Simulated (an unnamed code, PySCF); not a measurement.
C4H7FSeSi: results and run times by method

C4H7FSeSi (SMILES CC1=CC(F)[SiH]1[SeH]) has 14 atoms, and is taken here as neutral and with spin multiplicity 1.

Neighbour distances include: Si–Se 2.27 Å, Si–C 1.90 to 1.95 Å, C–F 1.39 Å, C–C 1.34 to 1.50 Å. Single points, run with the unnamed code. Each run used 4 threads of an Arm Neoverse V1.

Method     Basis                     Energy (hartree)  Wall time  Notes
r²SCAN-D4  def2-SVP (155 functions)  −2946.76569       2.5 s      no search from other starts
HF         STO-3G (59 functions)     −2910.88214       0.28 s

No cost ratio is given, since the runs differ in settings.

Neighbour distances include: Si–Se 2.27 Å, Si–C 1.90 to 1.95 Å, C–F 1.39 Å, C–C 1.34 to 1.50 Å. NMR calculation with field gradients, computed with PySCF 2.14.0 (with in-house routines). Settings: pcSseg-1 (185 functions); density fitting. PBE0 result: mean C shielding 76.8 ppm, mean H shielding 28.02 ppm, HOMO–LUMO gap 6.45 eV.

The r²SCAN-D4/def2-SVP run was launched with:
    dft run input.yaml --threads 4 --pin off --max-ram 7830MiB --events-out events.jsonl --progress --plain --runs-dir runs

Each time is the wall time of a single run on a host shared with other jobs, which makes it rough. The times of the unnamed code are those of a development build of December 2026. Unless noted, its times include a search for a lower state from other starts. The results hold for the settings shown, and need not be converged.
